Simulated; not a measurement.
# What PBE and RPA@PBE cost for C4H11BF3N

C4H11BF3N has 20 atoms, and is taken here as neutral and with spin multiplicity 1. A run at the RPA@PBE/def2-TZVP level (345 basis functions) took 19 s, on 4 threads of an Arm Neoverse V1, building on an earlier run.

Neighbour distances include: B–F 1.37 to 1.38 Å, C–N 1.51 Å, B–N 1.67 Å, C–C 1.53 Å. Single points, run with an electronic-structure code. Settings: no search from other starts. Hardware for each run: 4 threads of an Arm Neoverse V1.

| Method | Basis | Energy (hartree) | Correlation energy (hartree) | HOMO–LUMO gap (eV) | Dipole (D) | Wall time | Notes |
| --- | --- | --- | --- | --- | --- | --- | --- |
| PBE-D4 | def2-TZVP (345 functions) | −538.02268 | – | 7.13 | 6.20 | 6.5 s | started from an earlier run; also forces |
| r²SCAN-D4 | def2-TZVP (345 functions) | −538.36863 | – | 8.10 | – | 9.5 s | started from an earlier run |
| PBE0-D4 | def2-TZVP (345 functions) | −538.06398 | – | 9.55 | – | 9.0 s | started from an earlier run |
| r²SCANh-D4 | def2-TZVP (345 functions) | −538.34525 | – | 8.95 | – | 14 s | started from an earlier run |
| ωB97X-V | def2-TZVP (345 functions) | −538.46807 | – | 13.83 | – | 20 s | started from an earlier run |
| PBE-QIDH | 6-31G* (148 functions) | −537.59650 | – | – | – | 13 s | 9 frozen orbitals; also forces |
| MP2 | def2-TZVP (345 functions) | −537.52586 | −1.75160 | – | – | 12 s | 9 frozen orbitals; started from an earlier run |
| RPA@PBE | def2-TZVP (345 functions) | −538.43166 | −2.75276 | – | – | 19 s | 9 frozen orbitals; started from an earlier run |

No ratio to PBE-D4/def2-TZVP is drawn for the higher levels, since the runs differ in settings.

The RPA@PBE/def2-TZVP run was launched with `dft run in.yaml --threads 4 --pin off --events-out ev --progress --plain --max-ram 4787MiB`.

Each time is the wall time of a single run on a host shared with other jobs, which makes it rough. The program was a development build of December 2026, and later builds may differ in speed. Results belong to these settings; their convergence is not shown here.
